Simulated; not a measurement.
# BSi4: results and run times by method

The system is a crystal of composition BSi4. A run at the r²SCAN level (5 atoms, 10×10×10 k mesh) finished in 6.9 min, on 1 thread of an Arm Neoverse N1. Every run below took under ten minutes.

Cell: 5 atoms, space group I222, edges of 5.316 Å, angles of 137.9°, 123.1° and 73.3°, 16.51 Å³ per atom. Single points with forces, stress, bands on a path, DOS, Bader charges, populations and fields on a grid, computed with an electronic-structure code. Settings: a 10×10×10 k mesh; no spin polarisation. Each run used 1 thread of an Arm Neoverse N1.

| Method | Basis | Gap (eV) | Pressure (GPa) | Largest force (eV/Å) | Wall time |
| --- | --- | --- | --- | --- | --- |
| PBE | PAW, 420 eV | none | 0.0 | 0.006 | 4.7 min |
| r²SCAN | PAW, 500 eV | none | −1.2 | 0.118 | 6.9 min |

No cost ratio is given, since the runs differ in settings.

The r²SCAN run was launched with `dft run input.yaml --threads 1 --pin off --max-ram 2560MiB --backend cpu --events-out ev --progress --plain --runs-dir out`.

Each time is the wall time of a single run on a shared host, where other jobs can slow it. The program was a development build of December 2026, and later builds may differ in speed. Results belong to these settings; their convergence is not shown here.
